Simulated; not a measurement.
# What PBE and PBE0 cost for C35H23N7

C35H23N7 (SMILES c1ccc(-c2ccc(-c3ccc(-c4ccc(-c5ccc(-c6ccc(-c7cccnc7)nc6)nc5)nc4)nc3)nc2)nc1) has 65 atoms, and is taken here as neutral and with spin multiplicity 3, which need not be its ground state. A run at the PBE0-D4/def2-SVP level (703 basis functions) took 19 s, on one NVIDIA H100 GPU and 2 threads of an AMD EPYC 7R13 (Zen 3). Every run below took under a minute.

Neighbour distances: C–N 1.33 to 1.35 Å, C–C 1.39 to 1.48 Å, C–H 1.10 to 1.11 Å. Single points, run with an electronic-structure code. Settings: def2-SVP (703 functions); unrestricted; no search from other starts; density fitting. Each run used one NVIDIA H100 GPU and 2 threads of an AMD EPYC 7R13 (Zen 3).
- PBE-D4 (started from an earlier run): 17 s; energy −1727.54239 hartree
- PBE0-D4: 19 s; energy −1727.61276 hartree

No cost ratio is given, since the runs differ in settings.

The PBE0-D4 run was launched with `dft run in.yaml --threads 2 --pin off --events-out ev --progress --plain --max-ram 32768MiB --backend cuda --devices 0, --max-vram 18GiB`.

Times are wall-clock times, each measured once on a shared host, where other jobs can slow it. Other jobs may have used the GPU too. The program was a development build of December 2026, and later builds may differ in speed. Results belong to these settings; their convergence is not shown here.
